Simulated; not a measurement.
# Timings for InSiH4OF3: HF and r²SCAN

InSiH4OF3 (SMILES [OH2+][InH-]([F])[SiH](F)F) has 10 atoms, and is taken here as neutral and with spin multiplicity 1. A run at the r²SCAN-D4/def2-SVP level (120 basis functions) needed 1.4 s, on 2 threads of an Intel Xeon 6975P-C (Granite Rapids). Every run below took under ten seconds.

Neighbour distances include: In–Si 2.56 Å, In–F 2.03 Å, In–O 2.42 Å, Si–F 1.60 to 1.61 Å. Single points, run with an electronic-structure code. Hardware for each run: 2 threads of an Intel Xeon 6975P-C (Granite Rapids).

| Method | Basis | Energy (hartree) | HOMO–LUMO gap (eV) | Wall time | Notes |
| --- | --- | --- | --- | --- | --- |
| r²SCAN-D4 | def2-SVP (120 functions) | −856.43037 | 5.01 | 1.4 s | no search from other starts; core potential |
| HF | STO-3G (60 functions) | −6338.81200 | – | 0.46 s |  |

No cost ratio is given, since the runs differ in settings.

The r²SCAN-D4/def2-SVP run was launched with `dft run input.yaml --threads 2 --pin off --max-ram 5220MiB --events-out events.jsonl --progress --plain --runs-dir runs`.

Times are wall-clock times, each measured once on a host shared with other jobs, which makes it rough. The times of the program are those of a development build of December 2026. Unless noted, its times include a search for a lower state from other starts. Results belong to these settings; their convergence is not shown here.
